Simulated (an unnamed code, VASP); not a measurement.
# The cost of calculations on BeFe

The system is a crystal of composition BeFe. A run at the HSE06 level (2 atoms, 7×7×7 k mesh) finished in 45 s in the unnamed code, on 2 threads of an Arm Neoverse V1.

Starting cell: 2 atoms, space group Pm-3m, edges of 2.618 Å, angles of 90°, 8.97 Å³ per atom. Relaxation of cell and atoms, computed with VASP 6.6.1. Further output: populations. Settings: plane waves to 660 eV with PAW (Be, Fe); an 8×8×8 k mesh; spin-polarised; r²SCAN. Result: relaxed volume 9.47 Å³/atom, no gap, net moment 2.24 μB.

r²SCAN includes a first relaxation with PBE.

Another cell: 2 atoms, space group Pm-3m, edges of 2.673 Å, angles of 90°, 9.55 Å³ per atom. Single point with forces, stress, DOS, Bader charges, populations and fields on a grid, run with the unnamed code. Settings: plane waves to 420 eV with PAW; a 7×7×7 k mesh; spin-polarised. HSE06 took 45 s on 2 threads of an Arm Neoverse V1. Result: no gap, pressure 10.5 GPa, net moment 2.89 μB.

The HSE06 run was launched with `dft run input.yaml --threads 2 --pin off --max-ram 5120MiB --backend cpu --events-out ev --progress --plain --runs-dir out`.

Times are wall-clock times, each measured once on a shared host, where other jobs can slow it. The times of the unnamed code are those of a development build of December 2026. With spin, its times can include a search for a lower state. The results hold for the settings shown, and need not be converged.
